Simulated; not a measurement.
# Timings for TiN2: PBE, RPA@PBE and more

TiN2 has 3 atoms, and is taken here with a charge of +1 and with spin multiplicity 4, which need not be its ground state. A run at the RPA@PBE/def2-SVP level (59 basis functions) took 29 s, on 1 thread of an AMD EPYC 7R13 (Zen 3). Every run below took under five minutes.

Neighbour distances: Ti–N 1.83 Å. Single points, run with an electronic-structure code. Settings: def2-SVP (59 functions); unrestricted. Each run used 1 thread of an AMD EPYC 7R13 (Zen 3).

| Method | Energy (hartree) | Correlation energy (hartree) | Wall time | Notes |
| --- | --- | --- | --- | --- |
| PBE | −957.92868 | – | 41 s |  |
| r²SCAN | −958.18047 | – | 2.1 min | also forces |
| HF | −956.72313 | – | 15 s |  |
| B3LYP | −958.26379 | – | 21 s |  |
| BHLYP | −958.15029 | – | 82 s |  |
| ωB97M-V | −958.14959 | – | 2.6 min | also forces |
| B2PLYP | −957.88098 | – | 82 s | 11 frozen orbitals |
| RPA@PBE | −957.21647 | −0.69092 | 29 s | 11 frozen orbitals |

No ratio to PBE is drawn for the higher levels, because of different settings or searches for a lower state. ⟨S²⟩ of the unrestricted determinant reaches 5.76, against 3.75 for a pure spin state.

The RPA@PBE run was launched with `dft run in.yaml --threads 1 --pin off --events-out ev --progress --plain --max-ram 4096MiB --backend cpu`.

Times are wall-clock times, each measured once on a host shared with other jobs, which makes it rough. The program was a development build of December 2026, and later builds may differ in speed. Unless noted, its times include a search for a lower state from other starts. The results hold for the settings shown, and need not be converged.
